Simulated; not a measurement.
The cost of calculations on C3H8Cl3NTi

C3H8Cl3NTi has 16 atoms, and is taken here as neutral and with spin multiplicity 1. A run at the CCSD(T)/def2-SVP level (181 basis functions) took 2.6 min, on 4 threads of an Arm Neoverse V2, building on an earlier run. Every run below took under five minutes.

Neighbour distances include: Ti–Cl 2.19 to 2.20 Å, Ti–N 1.81 Å, Ti–C 2.73 Å, C–N 1.45 Å. Single points, run with an electronic-structure code. Settings: no search from other starts. Each one ran with 4 threads of an Arm Neoverse V2.

Method     Basis                      Energy (hartree)  Correlation energy (hartree)  HOMO–LUMO gap (eV)  Wall time  Notes
PBE-D4     def2-TZVP (328 functions)  −2403.32115       –                             2.58                8.0 s      started from an earlier run
B97M-V     def2-TZVP (328 functions)  −2403.73897       –                             2.99                34 s       started from an earlier run
r²SCAN-D4  def2-TZVP (328 functions)  −2404.10194       –                             2.89                16 s       started from an earlier run
HF         6-31G (118 functions)      −2399.58454       –                             11.71               1.8 s
B3LYP-D4   6-31G (118 functions)      −2404.09525       –                             4.26                3.8 s
PBE0-D4    def2-TZVP (328 functions)  −2403.45160       –                             4.80                16 s       started from an earlier run
MP2        def2-TZVP (328 functions)  −2401.61711       −1.68668                      –                   16 s       24 frozen orbitals; started from an earlier run
RPA@PBE    def2-TZVP (328 functions)  −2402.48714       −2.69818                      –                   22 s       24 frozen orbitals; started from an earlier run
CCSD(T)    def2-SVP (181 functions)   −2400.60575       −1.45361                      –                   2.6 min    24 frozen orbitals; started from an earlier run

With matching settings and hardware, B3LYP-D4/6-31G took about 2.1 times as long as HF/6-31G. No ratio to HF/6-31G is drawn for the other higher levels, since the runs differ in settings.

The CCSD(T)/def2-SVP run was launched with:
    dft run in.yaml --threads 4 --pin off --events-out ev --progress --plain --max-ram 4787MiB

Each time is the wall time of a single run on a shared host, where other jobs can slow it. The times of the program are those of a development build of December 2026. Results belong to these settings; their convergence is not shown here.
